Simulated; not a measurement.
# Timings for Cu4S4: PBE and PBE0

Cu4S4 has 8 atoms, and is taken here with a charge of −1 and with spin multiplicity 2. A run at the PBE0-D4/def2-SVP level (196 basis functions) needed 23 s, on 4 threads of an Arm Neoverse V2, building on an earlier run. Every run below took under a minute.

Neighbour distances: Cu–Cu 2.42 to 2.73 Å, Cu–S 2.18 to 2.36 Å, S–S 2.23 Å. Single points, run with an electronic-structure code. Settings: def2-SVP (196 functions); unrestricted; no search from other starts; started from an earlier run. Each one ran with 4 threads of an Arm Neoverse V2.

| Method | Energy (hartree) | Wall time |
| --- | --- | --- |
| PBE-D4 | −8152.18855 | 11 s |
| PBE0-D4 | −8152.29978 | 23 s |

No ratio is drawn from the two times, because of a start from an earlier run.

The PBE0-D4 run was launched with `dft run in.yaml --threads 4 --pin off --events-out ev --progress --plain --max-ram 4787MiB`.

Each time is the wall time of a single run on a host shared with other jobs, which makes it rough. The program was a development build of December 2026, and later builds may differ in speed. Results belong to these settings; their convergence is not shown here.
